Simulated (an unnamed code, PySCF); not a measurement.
# Timings for B2H6: PBE, CCSD(T) and more

B2H6 has 8 atoms, and is taken here as neutral and with spin multiplicity 1.

Neighbour distances: B–B 1.81 Å, B–H 1.17 to 1.31 Å. Single points, run with the unnamed code. Settings: STO-3G (16 functions). Each run used 1 thread of an Arm Neoverse V2.

| Method | Energy (hartree) | Correlation energy (hartree) | Wall time | Notes |
| --- | --- | --- | --- | --- |
| PBE | −52.52047 | – | 0.97 s |  |
| revPBE | −52.61267 | – | 0.96 s |  |
| r²SCAN | −52.58383 | – | 1.9 s |  |
| HF | −52.16341 | – | 0.08 s |  |
| HSE06 | −52.54167 | – | 1.3 s |  |
| PBE0 | −52.54710 | – | 0.96 s |  |
| ωB97M-V | −52.58660 | – | 17 s |  |
| B2PLYP | −52.50120 | – | 1.3 s | 2 frozen orbitals |
| MP2 | −52.25166 | −0.08826 | 0.08 s | 2 frozen orbitals |
| RPA@PBE | −52.35392 | −0.19743 | 1.4 s | 2 frozen orbitals |
| CCSD(T) | −52.28452 | −0.12111 | 0.10 s | 2 frozen orbitals |
| CCSDT | −52.28496 | −0.12156 | 0.20 s | 2 frozen orbitals |
| CCSDT(Q) | −52.28496 | −0.12156 | 0.24 s | 2 frozen orbitals |
| CCSDTQ | −52.28497 | −0.12156 | 3.0 s | 2 frozen orbitals |
| full CI | −52.28497 | – | 41 s | 2 frozen orbitals |

On like hardware and at like settings, ωB97M-V took about 8.6 times as long as r²SCAN, B2PLYP about 0.68 times and RPA@PBE about 0.72 times. A ratio under one can come from fewer iterations or a quieter host. No ratio to r²SCAN is drawn for some of the others, because of different settings or a very short run. CCSDTQ lies 0.45 millihartree below CCSD(T).

Another geometry was used too. Neighbour distances: B–B 1.75 Å, B–H 1.19 to 1.31 Å. Single points, computed with PySCF 2.14.0. Settings: def2-TZVPP (146 functions); density fitting. Each run used 1 thread of an AMD EPYC (Zen 3).

| Method | Energy (hartree) | Correlation energy (hartree) | HOMO–LUMO gap (eV) | Notes |
| --- | --- | --- | --- | --- |
| PBE-D4 | −53.19077 | – | 5.83 |  |
| r²SCAN-D4 | −53.25162 | – | 6.53 |  |
| ωB97M-V | −53.23817 | – | 12.56 |  |
| B2PLYP | −53.22701 | – | – | 2 frozen orbitals |
| CCSD(T) | −53.14466 | −0.30879 | – | 2 frozen orbitals |

The CCSD(T)/def2-TZVPP run was launched with `python input.py`.

Times are wall-clock times, each measured once on a shared host, where other jobs can slow it. The unnamed code was a development build of December 2026, and later builds may differ in speed. Unless noted, its times include a search for a lower state from other starts. Results belong to these settings; their convergence is not shown here.
